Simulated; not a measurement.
How long does CCSD(T) take for C3H7FN2?

C3H7FN2 (SMILES C=NC(C)(N)F) has 13 atoms, and is taken here as neutral and with spin multiplicity 1. A run at the CCSD(T)/def2-TZVPP level (284 basis functions) needed 7.3 min, on 4 threads of an Arm Neoverse V1. Every run below took under ten minutes.

Neighbour distances include: C–F 1.39 Å, C–N 1.26 to 1.44 Å, C–C 1.51 Å, N–H 1.01 Å. Single points, computed with an electronic-structure code. Each run used 4 threads of an Arm Neoverse V1.

Method     Basis                       Energy (hartree)  Correlation energy (hartree)  HOMO–LUMO gap (eV)  Dipole (D)  Wall time  Notes
PBE-D4     def2-TZVPP (284 functions)  −327.62279        –                             4.54                1.26        3.3 s      also forces
r²SCAN-D4  def2-TZVPP (284 functions)  −327.82620        –                             5.06                1.33        6.0 s      also forces
PBE0-D4    def2-TZVPP (284 functions)  −327.63930        –                             7.12                –           3.8 s
ωB97M-V    def2-TZVPP (284 functions)  −327.87740        –                             11.72               1.43        14 s       also forces
ωB97X-V    def2-TZVPP (284 functions)  −327.89697        –                             11.92               –           9.0 s
B2PLYP     def2-TZVPP (284 functions)  −327.75031        –                             –                   –           8.0 s      6 frozen orbitals
MP2        def2-QZVPP (552 functions)  −327.39742        −1.24890                      –                   –           43 s       6 frozen orbitals
CCSD(T)    def2-TZVPP (284 functions)  −327.38055        −1.24677                      –                   –           7.3 min    6 frozen orbitals

On like hardware and at like settings, r²SCAN-D4/def2-TZVPP took about 1.8 times as long as PBE-D4/def2-TZVPP, and ωB97M-V/def2-TZVPP about 4.2 times. No ratio to PBE-D4/def2-TZVPP is drawn for the other higher levels, since the runs differ in settings.

The CCSD(T)/def2-TZVPP run was launched with:
    dft run in.yaml --threads 4 --pin off --events-out ev --progress --plain --max-ram 10444MiB

Each time is the wall time of a single run on a shared host, where other jobs can slow it. The program was a development build of December 2026, and later builds may differ in speed. Unless noted, its times include a search for a lower state from other starts. The results hold for the settings shown, and need not be converged.
